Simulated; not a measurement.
How long does CCSD(T) take for Na4H4O4?

Na4H4O4 has 12 atoms, and is taken here as neutral and with spin multiplicity 1. A run at the CCSD(T)/def2-SVP level (136 basis functions) needed 70 s, on 4 threads of an Arm Neoverse V1, building on an earlier run. Every run below took under five minutes.

Neighbour distances: Na–Na 3.69 Å, Na–O 2.12 Å, O–H 0.97 Å. Single points, computed with an electronic-structure code. Settings: no search from other starts; started from an earlier run. Each run used 4 threads of an Arm Neoverse V1.

Method      Basis                      Energy (hartree)  Correlation energy (hartree)  HOMO–LUMO gap (eV)  Wall time  Notes
BLYP-D4     def2-TZVP (276 functions)  −952.85709        –                             3.47                5.0 s
PBE-D4      def2-TZVP (276 functions)  −952.09838        –                             3.51                4.9 s      also forces
r²SCAN-D4   def2-TZVP (276 functions)  −952.60962        –                             4.32                8.5 s
HF          def2-TZVP (276 functions)  −949.56652        –                             11.17               4.7 s
PBE0-D4     def2-TZVP (276 functions)  −952.14401        –                             5.68                8.5 s
r²SCAN0-D4  def2-TZVP (276 functions)  −952.52812        –                             6.23                12 s
MP2         def2-TZVP (276 functions)  −951.28730        −1.72073                      –                   8.0 s      8 frozen orbitals
CCSD(T)     def2-SVP (136 functions)   −949.84973        −0.87833                      –                   70 s       8 frozen orbitals

No ratio to PBE-D4/def2-TZVP is drawn for the higher levels, since the runs differ in settings.

The CCSD(T)/def2-SVP run was launched with:
    dft run in.yaml --threads 4 --pin off --events-out ev --progress --plain --max-ram 4787MiB

Times are wall-clock times, each measured once on a shared host, where other jobs can slow it. The times of the program are those of a development build of December 2026. The results hold for the settings shown, and need not be converged.
